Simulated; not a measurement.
The cost of calculations on CH5BFSi

CH5BFSi (SMILES FBC[SiH2+]) has 9 atoms, and is taken here with a charge of +1 and with spin multiplicity 1. A geometry optimisation at the PBE0-D4/def2-TZVP level (160 basis functions) took 67 s, on 2 threads of an Intel Xeon Platinum 8175M (Skylake). Every run below took under five minutes.

Neighbour distances at the start include: Si–C 1.87 Å, B–F 1.30 Å, B–C 1.61 Å, Si–H 1.46 Å. Geometry optimisations, computed with an electronic-structure code.

Method      Basis                      Energy (hartree)  Wall time  Hardware
PBE0-D4     def2-TZVP (160 functions)  −454.81683        67 s       2 threads, Intel Xeon Platinum 8175M (Skylake)
r²SCANh-D4  def2-SVP (85 functions)    −454.70125        69 s       2 threads, Arm Neoverse N1

No cost ratio is given, since the runs differ in hardware and settings.

The PBE0-D4/def2-TZVP run was launched with:
    dft run in.yaml --threads 2 --pin off --events-out ev --progress --plain --max-ram 4352MiB

Each time is the wall time of a single run on a host shared with other jobs, which makes it rough. The program was a development build of December 2026, and later builds may differ in speed. Unless noted, its times include a search for a lower state from other starts. Results belong to these settings; their convergence is not shown here.
